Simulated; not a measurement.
# Timings for C4H11BSi: r²SCAN, CCSD(T) and more

C4H11BSi (SMILES CC1CBC[SiH2]1) has 17 atoms, and is taken here as neutral and with spin multiplicity 1. A run at the CCSD(T)/def2-SVP level (143 basis functions) took 16 s, on 4 threads of an Arm Neoverse V2. Every run below took under a minute.

Neighbour distances include: Si–C 1.90 to 1.91 Å, C–C 1.53 to 1.55 Å, B–C 1.57 to 1.58 Å, Si–H 1.50 Å. Single points, run with an electronic-structure code. Hardware for each run: 4 threads of an Arm Neoverse V2.
- MP2 (def2-TZVPP, 351 functions; 10 frozen orbitals): 6.3 s; energy −472.48442 hartree, correlation energy −0.91533 hartree
- CCSD(T) (def2-SVP, 143 functions; 10 frozen orbitals): 16 s; energy −472.12614 hartree, correlation energy −0.85319 hartree

No ratio is drawn from the two times, since the runs differ in settings.

Another geometry was used too. Neighbour distances include: Si–C 1.91 Å, C–C 1.52 to 1.54 Å, B–C 1.57 to 1.58 Å, Si–H 1.47 Å. Single point, computed with an electronic-structure code. Settings: def2-SVP (143 functions); no search from other starts. r²SCAN-D4 took 1.6 s on 4 threads of an Arm Neoverse V2. Result: energy −473.01481 hartree.

The CCSD(T)/def2-SVP run was launched with `dft run input.yaml --threads 4 --pin off --max-ram 7830MiB --events-out events.jsonl --progress --plain --runs-dir runs`.

Each time is the wall time of a single run on a shared host, where other jobs can slow it. The program was a development build of December 2026, and later builds may differ in speed. Unless noted, its times include a search for a lower state from other starts. The results hold for the settings shown, and need not be converged.
